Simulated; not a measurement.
# MgO4 at 2 levels of theory: results, times and hardware

The system is a crystal of composition MgO4. A run at the r²SCAN level (5 atoms, 12×12×4 k mesh) finished in 67 s, on 1 thread of an Arm Neoverse V1. Every run below took under five minutes.

Starting cell: 5 atoms, space group P4/mmm, edges of 4.035, 4.035 and 4.997 Å, angles of 90°, 16.27 Å³ per atom. Relaxation of cell and atoms, run with an electronic-structure code. Further output: populations. Settings: plane waves to 420 eV with PAW; an 8×8×6 k mesh; spin-polarised. PBE took 54 s on 1 thread of an Intel Xeon Platinum 8259CL (Cascade Lake). Result: relaxed volume 16.28 Å³/atom, no gap, net moment 2.00 μB.

Another cell: 5 atoms, space group P4/mmm, edges of 2.899, 2.899 and 9.197 Å, angles of 90°, 15.46 Å³ per atom. Single point with forces, stress and populations, run with an electronic-structure code. Settings: plane waves to 500 eV with PAW; a 12×12×4 k mesh; spin-polarised. r²SCAN took 67 s on 1 thread of an Arm Neoverse V1. Result: gap 0.81 eV, pressure −2.9 GPa, largest force 0.867 eV/Å, net moment 2.00 μB.

The forces show that the atoms are well away from equilibrium.

The r²SCAN run was launched with `dft run input.yaml --threads 1 --pin off --max-ram 2560MiB --backend cpu --events-out ev --progress --plain --runs-dir out`.

Times are wall-clock times, each measured once on a shared host, where other jobs can slow it. The times of the program are those of a development build of December 2026. With spin, its times can include a search for a lower state. Gaps are read on the k mesh, which can miss the band edges. Some runs may not have reached the lowest state. The results hold for the settings shown, and need not be converged.
